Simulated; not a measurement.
# How long does PBE0 take for AgCu2?

AgCu2 has 3 atoms, and is taken here with a charge of +1 and with spin multiplicity 3, which need not be its ground state. A run at the PBE0-D4/def2-TZVP level (130 basis functions) finished in 7.0 s, on 4 threads of an Arm Neoverse V2.

Neighbour distances: Ag–Cu 2.46 to 2.65 Å, Cu–Cu 2.27 Å. Single points, computed with an electronic-structure code. Settings: def2-TZVP (130 functions); unrestricted; no search from other starts; core potential. Hardware for each run: 4 threads of an Arm Neoverse V2.

| Method | Energy (hartree) | Wall time | Notes |
| --- | --- | --- | --- |
| PBE-D4 | −3427.27122 | 4.6 s | started from an earlier run |
| r²SCAN-D4 | −3427.75895 | 19 s | started from an earlier run |
| PBE0-D4 | −3427.23922 | 7.0 s |  |

No ratio to PBE-D4 is drawn for r²SCAN-D4 or PBE0-D4, because of different settings or a start from an earlier run.

The PBE0-D4 run was launched with `dft run in.yaml --threads 4 --pin off --events-out ev --progress --plain --max-ram 3916MiB`.

Each time is the wall time of a single run on a host shared with other jobs, which makes it rough. The times of the program are those of a development build of December 2026. The results hold for the settings shown, and need not be converged.
